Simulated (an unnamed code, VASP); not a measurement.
# The cost of calculations on Cd2O

The system is a crystal of composition Cd2O. A run at the r²SCAN level (6 atoms, 10×10×10 k mesh) needed 1.7 min in the unnamed code, on 1 thread of an Intel Xeon Platinum 8488C (Sapphire Rapids).

Starting cell: 6 atoms, space group P2_1/m, edges of 3.501, 3.340 and 10.043 Å, angles of 90°, 99.6° and 90°, 19.29 Å³ per atom. Relaxation of cell and atoms, computed with VASP 6.6.1. Settings: plane waves to 600 eV with PAW (Cd, O); a 6×6×2 k mesh; no spin polarisation; PBE. Result: relaxed volume 19.36 Å³/atom, no gap.

Another cell: 6 atoms, space group Cmcm, edges of 10.288, 10.288 and 3.322 Å, angles of 90°, 90° and 160.8°, 19.27 Å³ per atom. Single point with forces and stress, computed with the unnamed code. Settings: plane waves to 500 eV with PAW; a 10×10×10 k mesh; no spin polarisation. r²SCAN took 1.7 min on 1 thread of an Intel Xeon Platinum 8488C (Sapphire Rapids). Result: no gap, pressure −3.0 GPa, largest force 0.125 eV/Å.

The r²SCAN run was launched with `dft run input.yaml --threads 1 --pin off --max-ram 2560MiB --backend cpu --events-out ev --progress --plain --runs-dir out`.

Times are wall-clock times, each measured once on a host shared with other jobs, which makes it rough. The times of the unnamed code are those of a development build of December 2026. Results belong to these settings; their convergence is not shown here.
